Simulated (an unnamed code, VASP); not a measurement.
# What PBE and r²SCAN cost for LuNi

The system is a crystal of composition LuNi. A run at the r²SCAN level (8 atoms, 6×8×6 k mesh) finished in 61 min in VASP, with 4 MPI ranks on an AMD EPYC 7571.

Starting cell: 8 atoms, space group Pnma, edges of 6.887, 4.015 and 5.297 Å, angles of 90°, 18.31 Å³ per atom. Relaxation of cell and atoms, run with the unnamed code. Settings: plane waves to 420 eV with PAW; a 4×4×4 k mesh; no spin polarisation; PBE. Result: relaxed volume 18.86 Å³/atom, no gap.

Another cell: 8 atoms, space group Pnma, edges of 6.918, 4.008 and 5.315 Å, angles of 90°, 18.42 Å³ per atom. Single point with forces and stress, run with VASP 6.6.1. Settings: plane waves to 520 eV with PAW (Lu, Ni); a 6×8×6 k mesh; no spin polarisation. r²SCAN took 61 min with 4 MPI ranks on an AMD EPYC 7571. Result: no gap, pressure 0.5 GPa, largest force 0.030 eV/Å.

The time of r²SCAN includes a first step with PBE, which took 16 min.

Each step of the r²SCAN run was launched with `mpirun -np 4 vasp_std > vasp.out`.

Each time is the wall time of a single run on a host shared with other jobs, which makes it rough. The unnamed code was a development build of December 2026. The results hold for the settings shown, and need not be converged.
